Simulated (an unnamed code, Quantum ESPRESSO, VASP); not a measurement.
# How long does HSE06 take for YI?

The system is a crystal of composition YI. A run at the HSE06 level (2 atoms, 3×3×3 k mesh) took 2.4 min in VASP, with 1 MPI rank on an Intel Xeon Platinum 8481C (Sapphire Rapids).

Starting cell: 2 atoms, space group Fm-3m, edges of 4.521 Å, angles of 60°, 32.66 Å³ per atom. Relaxation of cell and atoms, computed with the unnamed code. Further output: DOS, Bader charges, populations and fields on a grid. Settings: plane waves to 500 eV with PAW; a 9×9×9 k mesh; no spin polarisation; started from an earlier run; r²SCAN. Result: relaxed volume 29.42 Å³/atom, no gap.

Another cell: 2 atoms, space group Fm-3m, edges of 4.569 Å, angles of 60°, 33.72 Å³ per atom. Single point, run with VASP 6.6.1. Settings: plane waves to 400 eV with PAW (I, Y_sv); a 3×3×3 k mesh; no spin polarisation. HSE06 took 2.4 min with 1 MPI rank on an Intel Xeon Platinum 8481C (Sapphire Rapids). Result: no gap, pressure −5.4 GPa.

The time of HSE06 includes a first step with PBE, which took 11 s.

Another cell: 2 atoms, space group Fm-3m, edges of 4.296 Å, angles of 60°, 28.02 Å³ per atom. Single point with stress, computed with Quantum ESPRESSO 7.5. Settings: plane waves to 748 eV with SSSP 1.3 efficiency PBE; an 8×8×8 k mesh; no spin polarisation; PBE. Result: no gap, pressure 3.4 GPa.

Each step of the HSE06 run was launched with `mpirun -np 1 vasp_std > vasp.out`.

Each time is the wall time of a single run on a shared host, where other jobs can slow it. The unnamed code was a development build of December 2026. The 3×3×3 mesh is coarse, and a denser one would cost more. The results hold for the settings shown, and need not be converged.
